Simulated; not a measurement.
# Timings for CH2SSi2: HF and r²SCAN

CH2SSi2 has 6 atoms, and is taken here as neutral and with spin multiplicity 1. A run at the r²SCAN-D4/def2-SVP level (78 basis functions) finished in 1.5 s, on 2 threads of an Arm Neoverse V1. Every run below took under ten seconds.

Neighbour distances include: Si–S 2.28 to 2.69 Å, Si–Si 2.30 Å, C–S 1.82 Å, Si–C 1.96 Å. Single points, run with an electronic-structure code. Each one ran with 2 threads of an Arm Neoverse V1.

| Method | Basis | Energy (hartree) | Wall time | Notes |
| --- | --- | --- | --- | --- |
| r²SCAN-D4 | def2-SVP (78 functions) | −1015.97180 | 1.5 s | no search from other starts |
| HF | STO-3G (34 functions) | −1002.84931 | 0.14 s |  |

No cost ratio is given, since the runs differ in settings.

The r²SCAN-D4/def2-SVP run was launched with `dft run input.yaml --threads 2 --pin off --max-ram 4350MiB --events-out events.jsonl --progress --plain --runs-dir runs`.

Each time is the wall time of a single run on a shared host, where other jobs can slow it. The program was a development build of December 2026, and later builds may differ in speed. Unless noted, its times include a search for a lower state from other starts. Results belong to these settings; their convergence is not shown here.
